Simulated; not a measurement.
# In3AsN2 at 3 levels of theory: results, times and hardware

The system is a crystal of composition In3AsN2. A run at the HSE06 level (6 atoms, 6×6×6 k mesh) finished in 2.3 min, on one NVIDIA H100 GPU and 2 threads of an AMD EPYC 7R13 (Zen 3). Every run below took under five minutes.

Cell: 6 atoms, space group I-4m2, edges of 8.365 Å, angles of 153.6°, 153.6° and 37.6°, 19.21 Å³ per atom. Single points with forces and stress, run with an electronic-structure code. Settings: no spin polarisation.
- PBE (plane waves to 420 eV with PAW; 10×10×10 mesh; also bands on a path): 22 s on 2 threads of an AMD EPYC 7R13 (Zen 3); no gap, pressure 3.1 GPa, largest force 0.034 eV/Å
- r²SCAN (plane waves to 500 eV with PAW; 6×6×6 mesh): 16 s on 4 threads of an Arm Neoverse N1; no gap, pressure 0.0 GPa, largest force 0.045 eV/Å
- HSE06 (plane waves to 420 eV with PAW; 6×6×6 mesh; also bands on a path): 2.3 min on one NVIDIA H100 GPU and 2 threads of an AMD EPYC 7R13 (Zen 3); no gap, pressure −0.7 GPa, largest force 0.022 eV/Å

No ratio to PBE is drawn for r²SCAN or HSE06, since the runs differ in hardware and settings.

Starting cell: 6 atoms, space group I-4m2, edges of 8.564 Å, angles of 154.1°, 154.1° and 36.9°, 19.88 Å³ per atom. Relaxation of cell and atoms, computed with an electronic-structure code. Settings: plane waves to 500 eV with PAW; an 8×8×8 k mesh; no spin polarisation. r²SCAN took 1.8 min on 2 threads of an AMD EPYC 7R13 (Zen 3). Result: relaxed volume 19.21 Å³/atom, no gap.

The r²SCAN (relaxation) run was launched with `dft run input.yaml --threads 2 --pin off --max-ram 29491MiB --backend cpu --events-out ev --progress --plain --runs-dir out`.

Times are wall-clock times, each measured once on a host shared with other jobs, which makes it rough. Other jobs may have used the GPU too. The times of the program are those of a development build of December 2026. The results hold for the settings shown, and need not be converged.
